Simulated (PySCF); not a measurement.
# The cost of calculations on C4H6O2

C4H6O2 (SMILES O=CCCC=O) has 12 atoms, and is taken here as neutral and with spin multiplicity 1. An NMR calculation at the PBE0/pcSseg-1 level (132 basis functions) needed 8.1 s in PySCF, on 1 thread of an Arm Neoverse V2. Every run below took under a minute.

Neighbour distances: C–O 1.20 Å, C–C 1.50 to 1.51 Å, C–H 1.10 to 1.12 Å. NMR calculation with field gradients, run with PySCF 2.14.0 (with in-house routines). Settings: pcSseg-1 (132 functions); density fitting. PBE0 took 8.1 s on 1 thread of an Arm Neoverse V2. Result: mean C shielding 63.4 ppm, mean H shielding 26.19 ppm, HOMO–LUMO gap 6.89 eV.

Another geometry was used too. Neighbour distances: C–O 1.20 Å, C–C 1.50 to 1.52 Å, C–H 1.09 to 1.11 Å. NMR calculation, computed with PySCF 2.14.0 (with in-house routines). Settings: pcSseg-1 (132 functions); density fitting. KT2 took 15 s on 1 thread of an Arm Neoverse V1. Result: mean C shielding 69.7 ppm, mean H shielding 26.41 ppm, HOMO–LUMO gap 4.31 eV.

Each time is the wall time of a single run on a shared host, where other jobs can slow it. The results hold for the settings shown, and need not be converged.
